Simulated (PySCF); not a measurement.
# Timings for CClFOS: CAM-B3LYP and PBE0

CClFOS (SMILES FCl.O=C=S) has 5 atoms, and is taken here as neutral and with spin multiplicity 1. An NMR calculation at the PBE0/pcSseg-2 level (194 basis functions) needed 21 s in PySCF, on 1 thread of an Arm Neoverse V1.

Neighbour distances: Cl–F 1.65 Å, C–S 1.56 Å, C–O 1.16 Å. No bond of normal length joins ClF and COS, which come within 2.69 Å. TDDFT calculation with polarisability, run with PySCF 2.14.0 (with in-house routines). Settings: def2-SVPD (120 functions); density fitting. CAM-B3LYP (6 singlets and 2 triplets) took 11 s on 1 thread of an Arm Neoverse V1. Result: lowest singlet excitation 4.12 eV, HOMO–LUMO gap 8.58 eV.

The geometry is the same as above. NMR calculation with field gradients, computed with PySCF 2.14.0 (with in-house routines). Settings: pcSseg-2 (194 functions); density fitting. PBE0 took 21 s on 1 thread of an Arm Neoverse V1. Result: mean C shielding 18.5 ppm, HOMO–LUMO gap 6.13 eV.

Each time is the wall time of a single run on a shared host, where other jobs can slow it. Results belong to these settings; their convergence is not shown here.
